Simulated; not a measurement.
CH9B3N4 at 2 levels of theory: results, times and hardware

CH9B3N4 (SMILES CB1NBN(N)BN1) has 17 atoms, and is taken here as neutral and with spin multiplicity 1. A run at the r²SCAN-D4/def2-SVP level (157 basis functions) took 6.6 s, on 2 threads of an Arm Neoverse N1.

Neighbour distances include: N–N 1.43 Å, B–N 1.41 to 1.42 Å, B–C 1.59 Å, N–H 1.01 to 1.02 Å. Single points, run with an electronic-structure code. Hardware for each run: 2 threads of an Arm Neoverse N1.

Method     Basis                     Energy (hartree)  HOMO–LUMO gap (eV)  Wall time  Notes
r²SCAN-D4  def2-SVP (157 functions)  −336.85463        4.76                6.6 s      no search from other starts
HF         STO-3G (49 functions)     −331.02342        –                   0.58 s

No cost ratio is given, since the runs differ in settings.

The r²SCAN-D4/def2-SVP run was launched with:
    dft run input.yaml --threads 2 --pin off --max-ram 5220MiB --events-out events.jsonl --progress --plain --runs-dir runs

Times are wall-clock times, each measured once on a shared host, where other jobs can slow it. The program was a development build of December 2026, and later builds may differ in speed. Unless noted, its times include a search for a lower state from other starts. The results hold for the settings shown, and need not be converged.
